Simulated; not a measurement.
# Rb2InBiCl6 at 2 levels of theory: results, times and hardware

The system is a crystal of composition Rb2InBiCl6. A run at the r²SCAN level (10 atoms, 4×4×4 k mesh) took 35 s, on 2 threads of an Arm Neoverse V2.

Cell: 10 atoms, space group Fm-3m, edges of 8.068 Å, angles of 60°, 37.14 Å³ per atom. Single points with forces and stress, computed with an electronic-structure code. Settings: a 4×4×4 k mesh; no spin polarisation.
- PBE (plane waves to 420 eV with PAW): 9.6 s on 1 thread of an Intel Xeon at 2.7 GHz; gap 1.27 eV, pressure 0.0 GPa, largest force 0.014 eV/Å
- r²SCAN (plane waves to 500 eV with PAW; also Bader charges and fields on a grid): 35 s on 2 threads of an Arm Neoverse V2; gap 1.47 eV, pressure −0.7 GPa, largest force 0.051 eV/Å

No cost ratio is given, since the runs differ in hardware and settings.

The r²SCAN run was launched with `dft run input.yaml --threads 2 --pin off --max-ram 4096MiB --backend cpu --events-out ev --progress --plain --runs-dir out`.

Times are wall-clock times, each measured once on a host shared with other jobs, which makes it rough. The times of the program are those of a development build of December 2026. Gaps are read on the k mesh, which can miss the band edges. The results hold for the settings shown, and need not be converged.
